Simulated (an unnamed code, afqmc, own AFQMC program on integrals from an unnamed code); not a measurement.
# How long does CCSD(T) take for BeBH3?

BeBH3 has 5 atoms, and is taken here with a charge of +1 and with spin multiplicity 2. A run at the CCSD(T)/def2-QZVPP level (183 basis functions) needed 13 s in the unnamed code, on 4 threads of an Arm Neoverse V2.

Neighbour distances: Be–B 1.87 Å, B–H 1.20 Å, Be–H 1.34 Å. Single points, computed with the unnamed code.

| Method | Basis | Energy (hartree) | Correlation energy (hartree) | Wall time | Hardware | Notes |
| --- | --- | --- | --- | --- | --- | --- |
| PBE | 6-31G (24 functions) | −40.84172 | – | 0.81 s | 1 thread, Arm Neoverse V1 | unrestricted |
| revPBE | 6-31G (24 functions) | −40.92276 | – | 0.81 s | 1 thread, Arm Neoverse V1 | unrestricted |
| r²SCAN | 6-31G (24 functions) | −40.89148 | – | 1.6 s | 1 thread, Arm Neoverse V1 | unrestricted |
| HF | 6-31G (24 functions) | −40.63165 | – | 0.15 s | 1 thread, Arm Neoverse V1 | unrestricted |
| B3LYP | 6-31G (24 functions) | −40.94469 | – | 0.60 s | 1 thread, Arm Neoverse V1 | unrestricted |
| PBE0 | 6-31G (24 functions) | −40.85469 | – | 0.54 s | 1 thread, Arm Neoverse V1 | unrestricted |
| ωB97M-V | 6-31G (24 functions) | −40.88629 | – | 2.9 s | 1 thread, Arm Neoverse V1 | unrestricted |
| B2PLYP | 6-31G (24 functions) | −40.85408 | – | 0.69 s | 1 thread, Arm Neoverse V1 | 2 frozen orbitals; unrestricted |
| RPA@PBE | 6-31G (24 functions) | −40.78836 | −0.17585 | 1.3 s | 1 thread, Arm Neoverse V1 | 2 frozen orbitals; unrestricted |
| FIC-NEVPT4(SD)(7,6) | 6-31G (24 functions) | −40.71109 | – | 0.90 s | 1 thread, Arm Neoverse V1 | frozen core; restricted open-shell |
| CCSD(T) | 6-31G (24 functions) | −40.71710 | −0.08545 | 0.51 s | 1 thread, Arm Neoverse V1 | 2 frozen orbitals; unrestricted |
| CCSD(T) | def2-TZVPP (92 functions) | −40.80721 | −0.14599 | 2.2 s | 1 × NVIDIA H100 + 2 threads, AMD EPYC 7R13 (Zen 3) | 2 frozen orbitals; unrestricted |
| CCSD(T) | def2-QZVPP (183 functions) | −40.81855 | −0.15271 | 13 s | 4 threads, Arm Neoverse V2 | 2 frozen orbitals; unrestricted |
| CCSDT(Q) | 6-31G (24 functions) | −40.71765 | −0.08600 | 3.1 s | 1 thread, Arm Neoverse V1 | 2 frozen orbitals; unrestricted |
| full CI | 6-31G (24 functions) | −40.71765 | – | 22 s | 1 thread, Arm Neoverse V1 | 2 frozen orbitals; restricted open-shell |

No ratio to PBE/6-31G is drawn for the higher levels, because of different hardware or settings or searches for a lower state. CCSDT(Q)/6-31G lies 0.55 millihartree below CCSD(T)/6-31G.

The geometry is the same as above. Single point, computed with afqmc (an in-house AFQMC program). Settings: cc-pVDZ (43 functions); unrestricted; 7 correlated electrons; integrals made beforehand. AFQMC/HF (phaseless, with the HF trial state; statistical error 1.17 millihartree) result: energy −40.78297 hartree.

The CCSD(T)/def2-QZVPP run was launched with `dft run in.yaml --threads 4 --pin off --events-out ev --progress --plain --max-ram 9574MiB`.

Times are wall-clock times, each measured once on a host shared with other jobs, which makes it rough. Other jobs may have used the GPU too. The times of the unnamed code are those of a development build of December 2026. Unless noted, its times include a search for a lower state from other starts. The results hold for the settings shown, and need not be converged.
